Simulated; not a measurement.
GePNH: results and run times by method

GePNH has 4 atoms, and is taken here as neutral and with spin multiplicity 2. A run at the CCSDT(Q)/cc-pVDZ level (64 basis functions) took 5.5 min, on 1 thread of an Arm Neoverse V2. Every run below took under ten minutes.

Neighbour distances: Ge–P 2.34 Å, P–N 1.54 Å, N–H 1.01 Å. Single points, run with an electronic-structure code. Each one ran with 1 thread of an Arm Neoverse V2.

Method     Basis                    Energy (hartree)  Correlation energy (hartree)  Dipole (D)  Wall time  Notes
BLYP       cc-pVDZ (64 functions)   −2473.64420       –                             –           23 s       unrestricted
PBE        cc-pVDZ (64 functions)   −2473.06193       –                             –           22 s       unrestricted
r²SCAN     cc-pVDZ (64 functions)   −2473.52401       –                             1.12        74 s       unrestricted; also forces
HF         cc-pVDZ (64 functions)   −2471.02844       –                             –           15 s       unrestricted
B3LYP      cc-pVDZ (64 functions)   −2473.65155       –                             –           25 s       unrestricted
CAM-B3LYP  cc-pVDZ (64 functions)   −2473.68105       –                             –           32 s       unrestricted
PBE0       cc-pVDZ (64 functions)   −2473.13353       –                             0.72        28 s       unrestricted; also forces
B2PLYP     cc-pVDZ (64 functions)   −2472.98346       –                             –           33 s       20 frozen orbitals; unrestricted
MP2        def2-SVP (69 functions)  −2470.94357       −0.30148                      –           29 s       20 frozen orbitals; unrestricted
RPA@PBE    cc-pVDZ (64 functions)   −2471.54291       −0.56903                      –           27 s       20 frozen orbitals; unrestricted
CCSD(T)    cc-pVDZ (64 functions)   −2471.39720       −0.38374                      –           14 s       20 frozen orbitals; restricted open-shell; no search from other starts; also forces
CCSDT(Q)   cc-pVDZ (64 functions)   −2471.40135       −0.37290                      –           5.5 min    20 frozen orbitals; unrestricted

No ratio to PBE/cc-pVDZ is drawn for the higher levels, because of different settings or searches for a lower state. ⟨S²⟩ of the unrestricted determinant reaches 1.55, against 0.75 for a pure spin state. The T1 diagnostic reaches 0.072, so coupled cluster is less dependable here than usual.

The CCSDT(Q)/cc-pVDZ run was launched with:
    dft run in.yaml --threads 1 --pin off --events-out ev --progress --plain --max-ram 2393MiB

Each time is the wall time of a single run on a shared host, where other jobs can slow it. The program was a development build of December 2026, and later builds may differ in speed. Unless noted, its times include a search for a lower state from other starts. The results hold for the settings shown, and need not be converged.
